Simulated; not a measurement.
# Timings for CH4FInSe: RPBE and ωB97

CH4FInSe has 8 atoms, and is taken here with a charge of +1 and with spin multiplicity 2. A run at the ωB97/x2c-TZVPPall level (226 basis functions) finished in 27 s, on 4 threads of an Arm Neoverse V1.

Neighbour distances include: In–Se 2.47 Å, In–F 1.97 Å, C–Se 1.97 Å, In–H 1.70 Å. Single point with forces, computed with an electronic-structure code. Settings: x2c-TZVPPall (226 functions); restricted open-shell. ωB97 took 27 s on 4 threads of an Arm Neoverse V1. Result: energy −8451.77100 hartree.

Another geometry was used too. Neighbour distances include: In–Se 2.49 Å, In–F 1.98 Å, C–Se 2.00 Å, In–H 1.69 Å. The geometry need not be a minimum. Single point, run with an electronic-structure code. Settings: def2-TZVP (184 functions); unrestricted; core potential. RPBE-D3(BJ)-ATM took 6.5 s on 4 threads of an Arm Neoverse V1. Result: energy −2731.80058 hartree.

The ωB97/x2c-TZVPPall run was launched with `dft run in.yaml --threads 4 --pin off --events-out ev --progress --plain --max-ram 10444MiB`.

Times are wall-clock times, each measured once on a host shared with other jobs, which makes it rough. The program was a development build of December 2026, and later builds may differ in speed. Unless noted, its times include a search for a lower state from other starts. The results hold for the settings shown, and need not be converged.
